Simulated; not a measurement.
# The cost of calculations on C2H10GeSi

C2H10GeSi has 14 atoms, and is taken here with a charge of +1 and with spin multiplicity 2. A run at the HSE06-D4/def2-TZVP level (207 basis functions) finished in 13 s, on 4 threads of an Intel Xeon at 2.5 GHz, building on an earlier run. Every run below took under a minute.

Neighbour distances include: Ge–Si 2.38 Å, Ge–C 1.96 Å, Ge–H 1.55 Å, Si–H 1.50 Å. Single points, run with an electronic-structure code. Settings: def2-TZVP (207 functions); unrestricted; no search from other starts. Hardware for each run: 4 threads of an Intel Xeon at 2.5 GHz.

| Method | Energy (hartree) | Wall time | Notes |
| --- | --- | --- | --- |
| PBE-D4 | −2447.83899 | 7.0 s | started from an earlier run |
| HSE06-D4 | −2447.92516 | 13 s | started from an earlier run |
| PBE0-D4 | −2447.93736 | 13 s |  |

No ratio to PBE-D4 is drawn for HSE06-D4 or PBE0-D4, because of different settings or a start from an earlier run.

The HSE06-D4 run was launched with `dft run in.yaml --threads 4 --pin off --events-out ev --progress --plain --max-ram 4787MiB`.

Times are wall-clock times, each measured once on a shared host, where other jobs can slow it. The program was a development build of December 2026, and later builds may differ in speed. The results hold for the settings shown, and need not be converged.
